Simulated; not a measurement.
# What PBE and r²SCAN cost for La3Sn

The system is a crystal of composition La3Sn. A relaxation of cell and atoms at the r²SCAN level (4 atoms, 10×10×10 k mesh) took 35 s, on 1 thread of an AMD EPYC 9R45 (Zen 5). Every run below took under a minute.

Starting cell: 4 atoms, space group Pm-3m, edges of 5.039 Å, angles of 90°, 31.98 Å³ per atom. Relaxations of cell and atoms, computed with an electronic-structure code. Settings: a 10×10×10 k mesh; no spin polarisation.

| Method | Basis | Relaxed volume (Å³/atom) | Gap (eV) | Wall time | Hardware |
| --- | --- | --- | --- | --- | --- |
| PBE | PAW, 420 eV | 32.17 | none | 51 s | 1 thread, Arm Neoverse V1 |
| r²SCAN | PAW, 500 eV | 32.11 | none | 35 s | 1 thread, AMD EPYC 9R45 (Zen 5) |

No cost ratio is given, since the runs differ in hardware and settings.

The r²SCAN run was launched with `dft run input.yaml --threads 1 --pin off --max-ram 2560MiB --backend cpu --events-out ev --progress --plain --runs-dir out`.

Each time is the wall time of a single run on a host shared with other jobs, which makes it rough. The times of the program are those of a development build of December 2026. Results belong to these settings; their convergence is not shown here.
